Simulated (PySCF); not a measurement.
# CH8BNSSi at 2 levels of theory: results, times and hardware

CH8BNSSi (SMILES CSBN[SiH3]) has 13 atoms, and is taken here as neutral and with spin multiplicity 1. An NMR calculation at the PBE0/pcSseg-1 level (139 basis functions) took 10 s in PySCF, on 1 thread of an Arm Neoverse V1. Every run below took under a minute.

Neighbour distances include: C–S 1.82 Å, B–S 1.80 Å, Si–N 1.75 Å, B–N 1.41 Å. NMR calculations, run with PySCF 2.14.0 (with in-house routines). Settings: density fitting. Each run used 1 thread of an Arm Neoverse V1.

| Method | Basis | Mean C shielding (ppm) | Mean H shielding (ppm) | HOMO–LUMO gap (eV) | Wall time | Notes |
| --- | --- | --- | --- | --- | --- | --- |
| PBE0 | pcSseg-1 (139 functions) | 166.0 | 27.49 | 7.01 | 10 s | continuum solvent, tetrahydrofuran |
| mPW1PW91 | pcSseg-2 (306 functions) | 164.4 | 27.55 | 6.83 | 40 s |  |

No ratio is drawn from the two times, since the runs differ in settings.

Each time is the wall time of a single run on a host shared with other jobs, which makes it rough. Results belong to these settings; their convergence is not shown here.
